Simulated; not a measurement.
# Timings for Zr5Sn4: PBE, r²SCAN and more

The system is a crystal of composition Zr5Sn4. A relaxation of cell and atoms at the r²SCAN level (18 atoms, 6×6×6 k mesh) finished in 4.0 min, on 4 threads of an Intel Xeon Platinum 8259CL (Cascade Lake).

Starting cell: 18 atoms, space group P6_3/mcm, edges of 8.828, 8.828 and 5.955 Å, angles of 90°, 90° and 120°, 22.33 Å³ per atom. Relaxations of cell and atoms, run with an electronic-structure code. Settings: a 6×6×6 k mesh; no spin polarisation.

| Method | Basis | Relaxed volume (Å³/atom) | Gap (eV) | Wall time | Hardware | Notes |
| --- | --- | --- | --- | --- | --- | --- |
| PBE | PAW, 420 eV | 22.49 | none | 9.2 min | 1 thread, Arm Neoverse V1 |  |
| PBEsol | PAW, 420 eV | 21.65 | none | 73 s | 8 threads, virtual AMD Turin (Zen 5) | also fields on a grid |
| r²SCAN | PAW, 500 eV | 22.33 | none | 4.0 min | 4 threads, Intel Xeon Platinum 8259CL (Cascade Lake) |  |

No ratio to PBE is drawn for r²SCAN, since the runs differ in hardware and settings.

The r²SCAN run was launched with `dft run input.yaml --threads 4 --pin off --max-ram 8192MiB --backend cpu --events-out ev --progress --plain --runs-dir out`.

Each time is the wall time of a single run on a host shared with other jobs, which makes it rough. The times of the program are those of a development build of December 2026. Results belong to these settings; their convergence is not shown here.
